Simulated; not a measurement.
# How long does r²SCAN take for C2H5AlGe?

C2H5AlGe has 9 atoms, and is taken here as neutral and with spin multiplicity 1. A run at the r²SCAN-D4/def2-SVP level (103 basis functions) took 2.9 s, on 2 threads of an Intel Xeon at 2.5 GHz (Skylake/Cascade Lake). Every run below took under ten seconds.

Neighbour distances include: Al–Ge 2.63 Å, Al–C 1.95 Å, C–C 1.21 Å, Ge–H 1.62 to 1.84 Å. Single points, computed with an electronic-structure code. Each one ran with 2 threads of an Intel Xeon at 2.5 GHz (Skylake/Cascade Lake).
- r²SCAN-D4 (def2-SVP, 103 functions; no search from other starts): 2.9 s; energy −2398.08247 hartree, HOMO–LUMO gap 4.18 eV
- HF (STO-3G, 42 functions): 0.56 s; energy −2368.32967 hartree

No cost ratio is given, since the runs differ in settings.

The r²SCAN-D4/def2-SVP run was launched with `dft run input.yaml --threads 2 --pin off --max-ram 4350MiB --events-out events.jsonl --progress --plain --runs-dir runs`.

Each time is the wall time of a single run on a host shared with other jobs, which makes it rough. The program was a development build of December 2026, and later builds may differ in speed. Unless noted, its times include a search for a lower state from other starts. The results hold for the settings shown, and need not be converged.
